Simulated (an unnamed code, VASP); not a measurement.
# Timings for Cs2YF6: r²SCAN

The system is a crystal of composition Cs2YF6. A run at the r²SCAN level (9 atoms, 3×3×4 k mesh) finished in 11 min in VASP, with 1 MPI rank on an AMD EPYC 7R13 (Zen 3).

Cell: 9 atoms, space group P-3m1, edges of 6.495, 6.495 and 5.076 Å, angles of 90°, 90° and 60°, 20.60 Å³ per atom. Single point with forces and stress, run with VASP 6.6.1. Settings: plane waves to 660 eV with PAW (Cs_sv, F, Y_sv); a 3×3×4 k mesh; no spin polarisation. r²SCAN took 11 min with 1 MPI rank on an AMD EPYC 7R13 (Zen 3). Result: no gap, pressure 5.3 GPa, largest force 1.888 eV/Å.

The forces show that the atoms are well away from equilibrium. The time of r²SCAN includes a first step with PBE, which took 2.5 min.

Another cell: 9 atoms, space group P-3m1, edges of 6.290, 6.290 and 4.974 Å, angles of 90°, 90° and 60°, 18.94 Å³ per atom. Single point with forces and stress, run with the unnamed code. Settings: plane waves to 420 eV with PAW; a 4×4×4 k mesh; no spin polarisation; LDA. Result: no gap, pressure 9.1 GPa, largest force 3.128 eV/Å.

The forces show that the atoms are well away from equilibrium.

Each step of the r²SCAN run was launched with `mpirun -np 1 vasp_std > vasp.out`.

Each time is the wall time of a single run on a host shared with other jobs, which makes it rough. The unnamed code was a development build of December 2026. Results belong to these settings; their convergence is not shown here.
